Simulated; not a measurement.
# CdCl2 at 2 levels of theory: results, times and hardware

The system is a crystal of composition CdCl2. A run at the r²SCAN level (6 atoms, 12×12×2 k mesh) finished in 11 s, on 2 threads of an Arm Neoverse V2.

Cell: 6 atoms, space group P6_3/mmc, edges of 3.666, 3.666 and 12.491 Å, angles of 90°, 90° and 120°, 24.23 Å³ per atom. Single points with forces, stress and bands on a path, run with an electronic-structure code. Settings: a 12×12×2 k mesh; no spin polarisation. Each one ran with 2 threads of an Arm Neoverse V2.

| Method | Basis | Gap (eV) | Pressure (GPa) | Largest force (eV/Å) | Wall time |
| --- | --- | --- | --- | --- | --- |
| PBE | PAW, 420 eV | 2.75 | 2.6 | 0.094 | 5.2 s |
| r²SCAN | PAW, 500 eV | 3.28 | 0.9 | 0.013 | 11 s |

No ratio is drawn from the two times, since the runs differ in settings.

The r²SCAN run was launched with `dft run input.yaml --threads 2 --pin off --max-ram 3686MiB --backend cpu --events-out ev --progress --plain --runs-dir out`.

Each time is the wall time of a single run on a shared host, where other jobs can slow it. The program was a development build of December 2026, and later builds may differ in speed. Gaps are read on the k mesh, which can miss the band edges. The results hold for the settings shown, and need not be converged.
